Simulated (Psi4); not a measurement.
# How long does B3LYP take for SbCl2?

SbCl2 has 3 atoms, and is taken here with a charge of −1 and with spin multiplicity 1. A run at the B3LYP/def2-SVPD level (86 basis functions) took 11 s in Psi4, on 1 thread of an Intel Xeon 6975P-C (Granite Rapids). Every run below took under a minute.

Neighbour distances: Sb–Cl 2.34 Å. Single points, computed with Psi4 1.11. Settings: def2-SVPD (86 functions); core potential. Each one ran with 1 thread of an Intel Xeon 6975P-C (Granite Rapids).

| Method | Energy (hartree) | HOMO–LUMO gap (eV) | Wall time | Notes |
| --- | --- | --- | --- | --- |
| PBE | −1160.11257 | 1.51 | 9.9 s | also forces |
| M06-L | −1160.65952 | 2.00 | 14 s | also forces |
| r²SCAN | −1160.52882 | 1.95 | 15 s | also forces |
| B3LYP | −1160.60349 | 2.77 | 11 s | also forces |
| PBE0 | −1160.19901 | 3.19 | 7.5 s |  |

On like hardware and at like settings, r²SCAN took about 1.5 times as long as PBE, and B3LYP about 1.1 times. No ratio to PBE is drawn for PBE0, since the runs differ in settings. The highest filled level lies above zero in at least one run, where the extra charge is then held only by the finite basis.

The B3LYP run was launched with `psi4 -i cl2sb.in -o cl2sb.out -n 1`.

Times are wall-clock times, each measured once on a host shared with other jobs, which makes it rough. Results belong to these settings; their convergence is not shown here.
